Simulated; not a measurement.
# What PBE and r²SCAN cost for Ta2Al5

The system is a crystal of composition Ta2Al5. A run at the r²SCAN level (7 atoms, 6×10×6 k mesh) needed 7.4 min, on 1 thread of an Arm Neoverse N1. Every run below took under ten minutes.

Cell: 7 atoms, space group P2/m, edges of 6.867, 2.847 and 6.929 Å, angles of 90°, 118.5° and 90°, 17.00 Å³ per atom. Single points with forces, stress, bands on a path, DOS, Bader charges, populations and fields on a grid, run with an electronic-structure code. Settings: a 6×10×6 k mesh; no spin polarisation. Each run used 1 thread of an Arm Neoverse N1.

| Method | Basis | Gap (eV) | Pressure (GPa) | Largest force (eV/Å) | Wall time |
| --- | --- | --- | --- | --- | --- |
| PBE | PAW, 420 eV | none | 0.0 | 0.002 | 4.7 min |
| r²SCAN | PAW, 500 eV | none | −2.0 | 0.054 | 7.4 min |

No cost ratio is given, since the runs differ in settings.

The r²SCAN run was launched with `dft run input.yaml --threads 1 --pin off --max-ram 2560MiB --backend cpu --events-out ev --progress --plain --runs-dir out`.

Each time is the wall time of a single run on a host shared with other jobs, which makes it rough. The program was a development build of December 2026, and later builds may differ in speed. Results belong to these settings; their convergence is not shown here.
